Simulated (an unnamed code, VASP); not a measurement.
# HgPb2Sb2: results and run times by method

The system is a crystal of composition HgPb2Sb2. A relaxation of cell and atoms at the r²SCAN+rVV10 level (5 atoms, 6×6×6 k mesh) needed 1.7 min in the unnamed code, on 2 threads of an Intel Xeon 6975P-C (Granite Rapids).

Starting cell: 5 atoms, space group R-3m, edges of 8.934 Å, angles of 31.2°, 34.02 Å³ per atom. Relaxation of cell and atoms, run with the unnamed code. Further output: fields on a grid. Settings: plane waves to 500 eV with PAW; a 6×6×6 k mesh; no spin polarisation. r²SCAN+rVV10 took 1.7 min on 2 threads of an Intel Xeon 6975P-C (Granite Rapids). Result: relaxed volume 34.80 Å³/atom, gap 0.23 eV.

The cell is the same as at the start above. Single point with forces, stress and fields on a grid, run with VASP 6.6.1. Settings: plane waves to 520 eV with PAW (Hg, Pb_d, Sb); a 6×6×6 k mesh; no spin polarisation; PBEsol. Result: gap 0.23 eV, pressure 0.0 GPa, largest force 0.041 eV/Å.

The r²SCAN+rVV10 run was launched with `dft run input.yaml --threads 2 --pin off --max-ram 2211MiB --backend cpu --events-out ev --progress --plain --runs-dir out`.

Times are wall-clock times, each measured once on a shared host, where other jobs can slow it. The times of the unnamed code are those of a development build of December 2026. Gaps are read on the k mesh, which can miss the band edges. Results belong to these settings; their convergence is not shown here.
